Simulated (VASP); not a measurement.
# What PBE and r²SCAN cost for LaIrB3

The system is a crystal of composition LaIrB3. A run at the r²SCAN level (5 atoms, 10×10×10 k mesh) took 12 min in VASP, with 1 MPI rank on an AMD EPYC 7R43 (Zen 3).

Starting cell: 5 atoms, space group I4mm, edges of 3.833, 3.833 and 5.171 Å, angles of 68.2°, 68.2° and 90°, 12.94 Å³ per atom. Relaxation of cell and atoms, computed with VASP 6.6.1. Settings: plane waves to 600 eV with PAW (B, Ir, La); a 7×7×7 k mesh; no spin polarisation. PBE took 25 min with 1 MPI rank on an AMD EPYC 7R43 (Zen 3). Result: relaxed volume 13.28 Å³/atom, no gap.

Another cell: 5 atoms, space group I4mm, edges of 3.784, 3.784 and 5.104 Å, angles of 68.2°, 68.2° and 90°, 12.44 Å³ per atom. Single point with forces, stress and fields on a grid, computed with VASP 6.6.1. Settings: plane waves to 520 eV with PAW (B, Ir, La); a 10×10×10 k mesh; no spin polarisation. r²SCAN took 12 min with 1 MPI rank on an AMD EPYC 7R43 (Zen 3). Result: no gap, pressure 18.1 GPa, largest force 1.798 eV/Å.

The forces show that the atoms are well away from equilibrium. The time of r²SCAN includes a first step with PBE, which took 2.6 min. A busy host probably lengthened the run of r²SCAN.

Each step of the r²SCAN run was launched with `mpirun -np 1 vasp_std > vasp.out`.

Times are wall-clock times, each measured once on a shared host, where other jobs can slow it. The results hold for the settings shown, and need not be converged.
